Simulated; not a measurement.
# C2H12B2P2: results and run times by method

C2H12B2P2 (SMILES CC[BH-]1[PH2+][BH2-][PH2+]1) has 18 atoms, and is taken here as neutral and with spin multiplicity 1. A run at the CCSD(T)/def2-SVP level (152 basis functions) finished in 23 s, on 4 threads of an Arm Neoverse V1.

Neighbour distances include: B–P 1.99 to 2.01 Å, C–C 1.53 Å, B–C 1.60 Å, P–H 1.42 Å. Single points, computed with an electronic-structure code. Hardware for each run: 4 threads of an Arm Neoverse V1.
- MP2 (def2-TZVPP, 376 functions; 14 frozen orbitals): 10 s; energy −814.54976 hartree, correlation energy −0.92206 hartree
- CCSD(T) (def2-SVP, 152 functions; 14 frozen orbitals): 23 s; energy −814.12104 hartree, correlation energy −0.86708 hartree

No cost ratio is given, since the runs differ in settings.

The CCSD(T)/def2-SVP run was launched with `dft run input.yaml --threads 4 --pin off --max-ram 7830MiB --events-out events.jsonl --progress --plain --runs-dir runs`.

Times are wall-clock times, each measured once on a host shared with other jobs, which makes it rough. The program was a development build of December 2026, and later builds may differ in speed. Unless noted, its times include a search for a lower state from other starts. The results hold for the settings shown, and need not be converged.
